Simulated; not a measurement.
# CH6AlNSi: results and run times by method

CH6AlNSi (SMILES C[N]1[AlH][SiH2]1) has 10 atoms, and is taken here as neutral and with spin multiplicity 3, which need not be its ground state. A run at the HSE06-D4/def2-SVPD level (136 basis functions) finished in 13 s, on 2 threads of an Arm Neoverse V1. Every run below took under five minutes.

Neighbour distances include: Al–Si 2.29 Å, Si–N 1.77 Å, Al–N 1.77 Å, C–N 1.44 Å. Single points, run with an electronic-structure code. Settings: unrestricted. Each run used 2 threads of an Arm Neoverse V1.
- SVWN5 (def2-TZVPD, 214 functions): 27 s; energy −625.26157 hartree
- r²SCAN-D3(BJ) (ANO-RCC-VTZP, 212 functions): 3.3 min; energy −629.30264 hartree

No ratio is drawn from the two times, since the runs differ in settings.

Another geometry was used too. Neighbour distances include: Al–Si 2.41 Å, Si–N 1.86 Å, Al–N 1.86 Å, C–N 1.51 Å. The geometry need not be a minimum. Single point with forces, run with an electronic-structure code. Settings: def2-SVPD (136 functions); unrestricted. HSE06-D4 took 13 s on 2 threads of an Arm Neoverse V1. Result: energy −627.65111 hartree, dipole 1.20 D.

The HSE06-D4/def2-SVPD run was launched with `dft run in.yaml --threads 2 --pin off --events-out ev --progress --plain --max-ram 4352MiB`.

Each time is the wall time of a single run on a host shared with other jobs, which makes it rough. The times of the program are those of a development build of December 2026. Unless noted, its times include a search for a lower state from other starts. Results belong to these settings; their convergence is not shown here.
